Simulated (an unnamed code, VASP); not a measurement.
# What PBE and PBE0 cost for VAs

The system is a crystal of composition VAs. A run at the PBE0+SOC level (2 atoms, 4×4×4 k mesh) took 3.5 min in the unnamed code, on 2 threads of an Intel Xeon Platinum 8259CL (Cascade Lake).

Cell: 2 atoms, space group Pm-3m, edges of 3.068 Å, angles of 90°, 14.44 Å³ per atom. Single points with populations, run with VASP 6.6.1. Settings: spin-polarised.

| Method | Basis | k mesh | Gap (eV) | Pressure (GPa) | Net moment (μB) | Hardware | Notes |
| --- | --- | --- | --- | --- | --- | --- | --- |
| PBE | PAW (As, V_sv), 500 eV | 7×7×7 | – | 0.5 | 0.00 | 1 MPI rank, Intel Xeon (Emerald Rapids) | total moment held |
| r²SCAN | PAW (As, V_sv), 550 eV | 14×14×14 | none | −1.9 | 0.00 | 1 MPI rank, AMD EPYC (Zen 5) |  |
| HF | PAW (As, V_sv), 400 eV | 5×5×5 | none | −1.6 | 0.02 | 1 MPI rank, Intel Xeon | also fields on a grid |
| r²SCAN50 | PAW (As, V_sv), 440 eV | 5×5×5 | none | −13.8 | 0.03 | 1 MPI rank, AMD EPYC (Zen 5) | also fields on a grid |

The cell is the same as above. Single points with forces and stress, run with the unnamed code.

| Method | Basis | k mesh | Gap (eV) | Pressure (GPa) | Net moment (μB) | Wall time | Hardware | Notes |
| --- | --- | --- | --- | --- | --- | --- | --- | --- |
| PBE | PAW, 420 eV | 9×9×9 | none | 0.0 | – | 0.67 s | 2 threads, Arm Neoverse V2 | no spin polarisation |
| PBE0+SOC | fully relativistic PAW, 420 eV | 4×4×4 | none | −5.6 | – | 3.5 min | 2 threads, Intel Xeon Platinum 8259CL (Cascade Lake) | noncollinear spin |
| r²SCANh | PAW, 500 eV | 5×5×5 | none | −4.0 | 0.48 | 24 s | 1 × NVIDIA H100 + 2 threads, AMD EPYC 7R13 (Zen 3) | spin-polarised |

No ratio to PBE is drawn for PBE0+SOC or r²SCANh, since the runs differ in hardware and settings.

The PBE0+SOC run was launched with `dft run input.yaml --threads 2 --pin off --max-ram 5632MiB --backend cpu --events-out ev --progress --plain --runs-dir out`.

Each time is the wall time of a single run on a shared host, where other jobs can slow it. Other jobs may have used the GPU too. The times of the unnamed code are those of a development build of December 2026. With spin, its times can include a search for a lower state. The 4×4×4 mesh is coarse, and a denser one would cost more. Some runs may not have reached the lowest state. The results hold for the settings shown, and need not be converged.
